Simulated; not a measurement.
Timings for C3H4O2S: PBE, CCSD(T) and more

C3H4O2S (SMILES OC1(O)C=CS1) has 10 atoms, and is taken here as neutral and with spin multiplicity 1. A run at the CCSD(T)/def2-TZVPP level (253 basis functions) took 3.5 min, on 4 threads of an Arm Neoverse V1. Every run below took under five minutes.

Neighbour distances include: C–S 1.76 to 1.97 Å, C–O 1.35 to 1.38 Å, C–C 1.33 to 1.51 Å, O–H 0.96 Å. Single points, computed with an electronic-structure code. Each run used 4 threads of an Arm Neoverse V1.

Method     Basis                       Energy (hartree)  Correlation energy (hartree)  HOMO–LUMO gap (eV)  Dipole (D)  Wall time  Notes
PBE-D4     def2-TZVPP (253 functions)  −664.97734        –                             3.64                1.23        2.6 s      also forces
r²SCAN-D4  def2-TZVPP (253 functions)  −665.27294        –                             4.04                1.29        5.5 s      also forces
PBE0-D4    def2-TZVPP (253 functions)  −665.01037        –                             5.75                –           3.3 s
ωB97M-V    def2-TZVPP (253 functions)  −665.33005        –                             9.97                1.29        13 s       also forces
ωB97X-V    def2-TZVPP (253 functions)  −665.29046        –                             10.26               –           8.5 s
B2PLYP     def2-TZVPP (253 functions)  −665.10983        –                             –                   –           6.5 s      10 frozen orbitals
MP2        def2-QZVPP (475 functions)  −664.48275        −1.21161                      –                   –           32 s       10 frozen orbitals
CCSD(T)    def2-TZVPP (253 functions)  −664.45410        −1.20603                      –                   –           3.5 min    10 frozen orbitals

With matching settings and hardware, r²SCAN-D4/def2-TZVPP took about 2.1 times as long as PBE-D4/def2-TZVPP, and ωB97M-V/def2-TZVPP about 5.0 times. No ratio to PBE-D4/def2-TZVPP is drawn for the other higher levels, since the runs differ in settings.

The CCSD(T)/def2-TZVPP run was launched with:
    dft run in.yaml --threads 4 --pin off --events-out ev --progress --plain --max-ram 10444MiB

Each time is the wall time of a single run on a host shared with other jobs, which makes it rough. The program was a development build of December 2026, and later builds may differ in speed. Unless noted, its times include a search for a lower state from other starts. The results hold for the settings shown, and need not be converged.
